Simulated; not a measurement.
How long does r²SCAN take for C2H2N2Si?

C2H2N2Si (SMILES N#[Si]C=C=N) has 7 atoms, and is taken here as neutral and with spin multiplicity 1. A run at the r²SCAN-D4/def2-SVP level (84 basis functions) needed 1.2 s, on 2 threads of an Arm Neoverse V2.

Neighbour distances include: Si–N 1.56 Å, Si–C 1.85 Å, C–N 1.21 Å, C–C 1.30 Å. Single points, run with an electronic-structure code. Hardware for each run: 2 threads of an Arm Neoverse V2.

Method     Basis                    Energy (hartree)  HOMO–LUMO gap (eV)  Wall time  Notes
r²SCAN-D4  def2-SVP (84 functions)  −475.88966        3.21                1.2 s      no search from other starts
HF         STO-3G (31 functions)    −468.78116        –                   0.10 s

No ratio is drawn from the two times, since the runs differ in settings.

The r²SCAN-D4/def2-SVP run was launched with:
    dft run input.yaml --threads 2 --pin off --max-ram 5220MiB --events-out events.jsonl --progress --plain --runs-dir runs

Each time is the wall time of a single run on a shared host, where other jobs can slow it. The program was a development build of December 2026, and later builds may differ in speed. Unless noted, its times include a search for a lower state from other starts. The results hold for the settings shown, and need not be converged.
